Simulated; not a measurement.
# What PBE and PBE0 cost for C44H42

C44H42 has 86 atoms, and is taken here as neutral and with spin multiplicity 3, which need not be its ground state. A run at the PBE0-D4/def2-SVP level (826 basis functions) took 22 s, on one NVIDIA H100 GPU and 4 threads of an AMD EPYC 7R13 (Zen 3).

Neighbour distances: C–C 1.53 to 1.56 Å, C–H 1.10 to 1.11 Å. Single points, run with an electronic-structure code. Settings: def2-SVP (826 functions); unrestricted; no search from other starts; density fitting. Each run used one NVIDIA H100 GPU and 4 threads of an AMD EPYC 7R13 (Zen 3).
- PBE-D4 (started from an earlier run): 12 s; energy −1698.81896 hartree
- PBE0-D4: 22 s; energy −1699.06702 hartree

No cost ratio is given, since the runs differ in settings.

The PBE0-D4 run was launched with `dft run in.yaml --threads 4 --pin off --events-out ev --progress --plain --max-ram 46080MiB --backend cuda --devices 0, --max-vram 37GiB`.

Each time is the wall time of a single run on a host shared with other jobs, which makes it rough. Other jobs may have used the GPU too. The program was a development build of December 2026, and later builds may differ in speed. The results hold for the settings shown, and need not be converged.
